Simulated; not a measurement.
# C10H19NSi: results and run times by method

C10H19NSi has 31 atoms, and is taken here with a charge of +1 and with spin multiplicity 2. A run at the PBE0-D4/def2-TZVP level (492 basis functions) finished in 7.0 s, on one NVIDIA H100 GPU and 2 threads of an AMD EPYC 7R13 (Zen 3). Every run below took under a minute.

Neighbour distances include: Si–N 1.74 Å, Si–C 1.87 to 1.88 Å, C–N 1.46 Å, C–C 1.34 to 1.53 Å. Single points, computed with an electronic-structure code. Settings: no search from other starts. Hardware for each run: one NVIDIA H100 GPU and 2 threads of an AMD EPYC 7R13 (Zen 3).
- PBE-D4 (def2-TZVP, 492 functions; unrestricted; density fitting; started from an earlier run): 4.6 s; energy −735.87255 hartree
- PBE0-D4 (def2-TZVP, 492 functions; unrestricted; density fitting): 7.0 s; energy −735.95432 hartree
- ωB97M-V (cc-pVDZ, 267 functions; restricted open-shell): 11 s; energy −736.18168 hartree

No ratio to PBE-D4/def2-TZVP is drawn for PBE0-D4/def2-TZVP or ωB97M-V/cc-pVDZ, since the runs differ in settings.

The starting geometry is the same as above. Geometry optimisation, run with an electronic-structure code. Settings: def2-SVP (267 functions); unrestricted; no search from other starts. r²SCAN-D4 took 40 s on one NVIDIA H100 GPU and 2 threads of an AMD EPYC 7R13 (Zen 3). Result: energy −735.72963 hartree.

The PBE0-D4/def2-TZVP run was launched with `dft run in.yaml --threads 2 --pin off --events-out ev --progress --plain --max-ram 20480MiB --backend cuda --devices 0, --max-vram 18GiB`.

Each time is the wall time of a single run on a host shared with other jobs, which makes it rough. Other jobs may have used the GPU too. The times of the program are those of a development build of December 2026. Results belong to these settings; their convergence is not shown here.
